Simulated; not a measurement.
# What B97M-V and r²SCAN cost for BSiNH5OF

BSiNH5OF (SMILES OB(F)N[SiH3]) has 10 atoms, and is taken here as neutral and with spin multiplicity 3, which need not be its ground state. A run at the r²SCAN/def2-SVP level (99 basis functions) needed 4.8 s, on 4 threads of an AMD EPYC 7B13 (Zen 3). Every run below took under a minute.

Neighbour distances include: Si–N 1.74 Å, B–F 1.34 Å, B–O 1.36 Å, B–N 1.41 Å. Single points, run with an electronic-structure code. Settings: unrestricted. Each run used 4 threads of an AMD EPYC 7B13 (Zen 3).

| Method | Basis | Energy (hartree) | Wall time |
| --- | --- | --- | --- |
| B97M-V | x2c-TZVPPall (236 functions) | −547.88936 | 14 s |
| r²SCAN | def2-SVP (99 functions) | −546.66141 | 4.8 s |

No ratio is drawn from the two times, since the runs differ in settings.

The r²SCAN/def2-SVP run was launched with `dft run in.yaml --threads 4 --pin off --events-out ev --progress --plain --max-ram 10444MiB`.

Times are wall-clock times, each measured once on a shared host, where other jobs can slow it. The times of the program are those of a development build of December 2026. Unless noted, its times include a search for a lower state from other starts. The results hold for the settings shown, and need not be converged.
